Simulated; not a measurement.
CH4BrGaSi: results and run times by method

CH4BrGaSi has 8 atoms, and is taken here as neutral and with spin multiplicity 1. A run at the r²SCAN-D4/def2-SVP level (116 basis functions) finished in 2.7 s, on 2 threads of an AMD EPYC 7R43 (Zen 3).

Neighbour distances: Ga–Si 2.74 Å, Si–C 1.76 Å, Br–H 1.43 Å, C–H 1.08 Å. No bond of normal length joins CH2GaSi, HBr and H, which come within 1.58 Å. Single points, computed with an electronic-structure code. Each one ran with 2 threads of an AMD EPYC 7R43 (Zen 3).

Method     Basis                     Energy (hartree)  HOMO–LUMO gap (eV)  Wall time  Notes
r²SCAN-D4  def2-SVP (116 functions)  −4828.14883       2.53                2.7 s      no search from other starts
HF         STO-3G (54 functions)     −4770.55544       –                   3.6 s

No cost ratio is given, since the runs differ in settings.

The r²SCAN-D4/def2-SVP run was launched with:
    dft run input.yaml --threads 2 --pin off --max-ram 4350MiB --events-out events.jsonl --progress --plain --runs-dir runs

Each time is the wall time of a single run on a host shared with other jobs, which makes it rough. The times of the program are those of a development build of December 2026. Unless noted, its times include a search for a lower state from other starts. Results belong to these settings; their convergence is not shown here.
